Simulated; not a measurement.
# The cost of calculations on Si2NH6

Si2NH6 (SMILES [NH-][SiH2][SiH3]) has 9 atoms, and is taken here with a charge of −1 and with spin multiplicity 1. A run at the CCSD(T)/def2-TZVPPD level (235 basis functions) finished in 75 s, on 2 threads of an AMD EPYC 7B13 (Zen 3). Every run below took under five minutes.

Neighbour distances: Si–Si 2.36 Å, Si–N 1.65 Å, Si–H 1.50 to 1.53 Å, N–H 1.02 Å. Single points, computed with an electronic-structure code. Settings: def2-TZVPPD (235 functions). Each one ran with 2 threads of an AMD EPYC 7B13 (Zen 3).

| Method | Energy (hartree) | Correlation energy (hartree) | HOMO–LUMO gap (eV) | Wall time | Notes |
| --- | --- | --- | --- | --- | --- |
| PBE-D4 | −637.03557 | – | – | 2.3 s |  |
| r²SCAN-D4 | −637.31744 | – | – | 4.3 s |  |
| B3LYP-D4 | −637.46739 | – | – | 3.5 s |  |
| PBE0-D4 | −637.09382 | – | 4.52 | 3.4 s |  |
| ωB97M-V | −637.32131 | – | – | 9.5 s |  |
| CCSD(T) | −636.39944 | −0.56223 | – | 75 s | 11 frozen orbitals |

With matching settings and hardware, r²SCAN-D4 took about 1.8 times as long as PBE-D4, ωB97M-V about 4.1 times and CCSD(T) about 32 times.

The CCSD(T) run was launched with `dft run in.yaml --threads 2 --pin off --events-out ev --progress --plain --max-ram 4352MiB`.

Times are wall-clock times, each measured once on a shared host, where other jobs can slow it. The times of the program are those of a development build of December 2026. Unless noted, its times include a search for a lower state from other starts. Results belong to these settings; their convergence is not shown here.
